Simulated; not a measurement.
# CH3NO2Si: results and run times by method

CH3NO2Si (SMILES N=C1O[SiH]1O) has 8 atoms, and is taken here as neutral and with spin multiplicity 3, which need not be its ground state. A run at the CCSD/cc-pVDZ level (89 basis functions) finished in 13 s, on 2 threads of an Intel Xeon 6975P-C (Granite Rapids).

Neighbour distances include: Si–O 1.62 to 1.68 Å, Si–C 1.79 Å, C–O 1.42 Å, C–N 1.24 Å. Single point, computed with an electronic-structure code. Settings: pcseg-2 (196 functions); restricted open-shell. PBE0 took 46 s on 2 threads of an Intel Xeon 6975P-C (Granite Rapids). Result: energy −534.18580 hartree.

Another geometry was used too. Neighbour distances include: Si–O 1.62 to 1.70 Å, Si–C 1.81 Å, C–O 1.46 Å, C–N 0.98 Å. The geometry need not be a minimum. Single point, computed with an electronic-structure code. Settings: cc-pVDZ (89 functions); unrestricted; no search from other starts. CCSD (9 frozen orbitals) took 13 s on 2 threads of an Intel Xeon 6975P-C (Granite Rapids). Result: energy −533.09364 hartree, correlation energy −0.74869 hartree.

The CCSD/cc-pVDZ run was launched with `dft run in.yaml --threads 2 --pin off --events-out ev --progress --plain --max-ram 4352MiB`.

Each time is the wall time of a single run on a host shared with other jobs, which makes it rough. The times of the program are those of a development build of December 2026. Unless noted, its times include a search for a lower state from other starts. Results belong to these settings; their convergence is not shown here.
